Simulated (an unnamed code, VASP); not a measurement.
# What PBE and r²SCANh cost for Mo18Te35

The system is a supercell of composition Mo18Te35. A run at the r²SCANh level (53 atoms, 1×1×1 k mesh) took 32 min in VASP, on one NVIDIA H100 GPU and 4 MPI ranks on an AMD EPYC 7R13 (Zen 3).

Cell: 53 atoms, edges of 10.419, 10.419 and 13.773 Å, angles of 90°, 90° and 120°, 24.43 Å³ per atom. Single points with forces and stress, computed with VASP 6.6.1. Settings: a 1×1×1 k mesh; no spin polarisation.
- PBE (plane waves to 400 eV with PAW (Mo_sv, Te)): 8.1 min with 1 MPI rank on an AMD EPYC (Zen 5); gap 0.68 eV, pressure 4.3 GPa, largest force 0.026 eV/Å
- r²SCANh (plane waves to 440 eV with PAW (Mo_sv, Te); PRECFOCK = Fast; also fields on a grid): 32 min on one NVIDIA H100 GPU and 4 MPI ranks on an AMD EPYC 7R13 (Zen 3); gap 1.24 eV, pressure 2.4 GPa, largest force 0.496 eV/Å

No ratio is drawn from the two times, since the runs differ in hardware and settings. The time of r²SCANh includes a first step with PBE, which took 6.5 min. A busy host probably lengthened the run of r²SCANh.

Cell: 53 atoms, edges of 10.419, 10.419 and 13.773 Å, angles of 90°, 90° and 120°, 24.43 Å³ per atom. Its atoms' positions may differ from those above. Single points with forces, computed with the unnamed code. Settings: a 1×1×1 shifted k mesh; no spin polarisation. Each run used one NVIDIA H100 GPU and 2 threads of an AMD EPYC 7R13 (Zen 3).
- LDA (plane waves to 420 eV with PAW (an earlier set)): gap 0.76 eV, largest force 0.474 eV/Å
- r²SCAN (plane waves to 500 eV with PAW (an earlier set)): gap 0.92 eV, largest force 0.333 eV/Å

Each step of the r²SCANh run was launched with `mpirun -np 4 vasp_gam > vasp.out`.

Each time is the wall time of a single run on a shared host, where other jobs can slow it. Other jobs may have used the GPU too. The unnamed code was a development build of December 2026. Gaps lie between the cell's highest filled and lowest empty level on the k mesh. Results belong to these settings; their convergence is not shown here.
